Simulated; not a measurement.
# Timings for CaHf4Si3O16: PBE, HSE06 and more

The system is a supercell of composition CaHf4Si3O16 with a charge of −1 per cell. A run at the HSE06 level (24 atoms, 1×1×1 shifted k mesh) finished in 25 s, on one NVIDIA H100 GPU and 2 threads of an AMD EPYC 7R13 (Zen 3), building on an earlier run. Every run below took under a minute.

Cell: 24 atoms, edges of 6.647, 6.647 and 6.015 Å, angles of 90°, 11.07 Å³ per atom. Single points with forces, computed with an electronic-structure code. Settings: a 1×1×1 shifted k mesh; spin-polarised; total moment held. Hardware for each run: one NVIDIA H100 GPU and 2 threads of an AMD EPYC 7R13 (Zen 3).

| Method | Basis | Gap (eV) | Largest force (eV/Å) | Net moment (μB) | Wall time | Notes |
| --- | --- | --- | --- | --- | --- | --- |
| PBE | PAW (an earlier set), 550 eV | 0.42 | 0.036 | 1.00 | 2.2 s |  |
| r²SCAN | PAW (an earlier set), 500 eV | 0.64 | 0.553 | 1.00 | 3.4 s |  |
| HSE06 | PAW (an earlier set), 420 eV | 1.70 | 1.168 | 1.00 | 25 s | started from an earlier run; also populations, field gradients and analysis of states |

No ratio to PBE is drawn for r²SCAN or HSE06, since the runs differ in settings. At one k point in this cell, the results of HSE06 may be off.

Each time is the wall time of a single run on a host shared with other jobs, which makes it rough. Other jobs may have used the GPU too. The program was a development build of December 2026, and later builds may differ in speed. With spin, its times can include a search for a lower state. Gaps lie between the cell's highest filled and lowest empty level on the k mesh. The 1×1×1 mesh is coarse, and a denser one would cost more. The results hold for the settings shown, and need not be converged.
